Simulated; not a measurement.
# What LDA and r²SCAN cost for MoI2

The system is a crystal of composition MoI2. A run at the r²SCAN level (6 atoms, 4×4×4 k mesh) needed 4.9 min, on 1 thread of an Arm Neoverse N1.

Starting cell: 6 atoms, space group Pnnm, edges of 5.779, 6.499 and 4.179 Å, angles of 90°, 26.16 Å³ per atom. Relaxation of cell and atoms, run with an electronic-structure code. Settings: plane waves to 420 eV with PAW; a 6×6×8 k mesh; no spin polarisation. LDA took 2.7 min on 1 thread of an Arm Neoverse V2. Result: relaxed volume 26.26 Å³/atom, no gap.

Another cell: 6 atoms, space group Pnnm, edges of 5.420, 6.545 and 4.103 Å, angles of 90°, 24.26 Å³ per atom. Single point with forces, stress and populations, run with an electronic-structure code. Settings: plane waves to 500 eV with PAW; a 4×4×4 k mesh; spin-polarised. r²SCAN took 4.9 min on 1 thread of an Arm Neoverse N1. Result: no gap, pressure 10.2 GPa, largest force 1.754 eV/Å, net moment 0.42 μB.

The forces show that the atoms are well away from equilibrium.

The r²SCAN run was launched with `dft run input.yaml --threads 1 --pin off --max-ram 2560MiB --backend cpu --events-out ev --progress --plain --runs-dir out`.

Times are wall-clock times, each measured once on a host shared with other jobs, which makes it rough. The program was a development build of December 2026, and later builds may differ in speed. Some runs may not have reached the lowest state. Results belong to these settings; their convergence is not shown here.
